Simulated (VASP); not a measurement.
# Timings for BSbF2: PBE and r²SCAN

The system is a slab of composition BSbF2. A run at the r²SCAN level (4 atoms, 12×12×1 k mesh) needed 27 min in VASP, with 1 MPI rank on an Intel Xeon.

Cell: 4 atoms, edges of 3.861, 3.861 and 32.000 Å, angles of 90°, 90° and 120°. Single points with forces and stress, run with VASP 6.6.1. Settings: a 12×12×1 k mesh; no spin polarisation.

| Method | Basis | Gap (eV) | Largest force (eV/Å) | Wall time | Hardware | Notes |
| --- | --- | --- | --- | --- | --- | --- |
| PBE-D3(BJ) | PAW (B, F, Sb), 520 eV | 0.60 | 0.220 | 4.5 min | 1 MPI rank, AMD EPYC (Zen 5) | also fields on a grid |
| r²SCAN | PAW (B, F, Sb), 580 eV | 0.76 | 0.469 | 27 min | 1 MPI rank, Intel Xeon |  |

No ratio is drawn from the two times, since the runs differ in hardware and settings. The time of r²SCAN includes a first step with PBE, which took 8.1 min.

Each step of the r²SCAN run was launched with `mpirun -np 1 vasp_std > vasp.out`.

Each time is the wall time of a single run on a shared host, where other jobs can slow it. Gaps lie between the cell's highest filled and lowest empty level on the k mesh. The results hold for the settings shown, and need not be converged.
